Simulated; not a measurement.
# CH6Cl2FNSi2 at 8 levels of theory: results, times and hardware

CH6Cl2FNSi2 (SMILES C[SiH](F)N[SiH](Cl)Cl) has 13 atoms, and is taken here as neutral and with spin multiplicity 1. A run at the CCSD(T)/def2-TZVPP level (345 basis functions) needed 23 s, on one NVIDIA H100 GPU and 2 threads of an AMD EPYC 7R13 (Zen 3).

Neighbour distances include: Si–Cl 2.04 to 2.05 Å, Si–F 1.60 Å, Si–N 1.70 to 1.72 Å, Si–C 1.85 Å. Single points, computed with an electronic-structure code. Each run used one NVIDIA H100 GPU and 2 threads of an AMD EPYC 7R13 (Zen 3).

| Method | Basis | Energy (hartree) | Correlation energy (hartree) | HOMO–LUMO gap (eV) | Dipole (D) | Wall time | Notes |
| --- | --- | --- | --- | --- | --- | --- | --- |
| PBE-D4 | def2-TZVPP (345 functions) | −1695.20262 | – | 6.47 | 1.12 | 12 s | also forces |
| r²SCAN-D4 | def2-TZVPP (345 functions) | −1695.89040 | – | 7.19 | 1.17 | 12 s | also forces |
| B3LYP-D4 | def2-TZVPP (345 functions) | −1696.18580 | – | 8.35 | 1.17 | 17 s | also forces |
| PBE0-D4 | def2-TZVPP (345 functions) | −1695.34805 | – | 8.82 | – | 8.0 s |  |
| ωB97X-V | def2-TZVPP (345 functions) | −1695.80452 | – | 13.35 | – | 18 s |  |
| B2PLYP | def2-TZVPP (345 functions) | −1695.46059 | – | – | – | 15 s | 23 frozen orbitals |
| MP2 | def2-QZVPP (631 functions) | −1693.93030 | −1.35751 | – | – | 16 s | 23 frozen orbitals |
| CCSD(T) | def2-TZVPP (345 functions) | −1693.88346 | −1.36424 | – | – | 23 s | 23 frozen orbitals |

No ratio to PBE-D4/def2-TZVPP is drawn for the higher levels, because of different settings or a GPU on a shared host. A busy host probably lengthened these runs.

The CCSD(T)/def2-TZVPP run was launched with `dft run in.yaml --threads 2 --pin off --events-out ev --progress --plain --max-ram 32768MiB --backend cuda --devices 0, --max-vram 18GiB`.

Times are wall-clock times, each measured once on a shared host, where other jobs can slow it. Other jobs may have used the GPU too. The times of the program are those of a development build of December 2026. Unless noted, its times include a search for a lower state from other starts. Results belong to these settings; their convergence is not shown here.
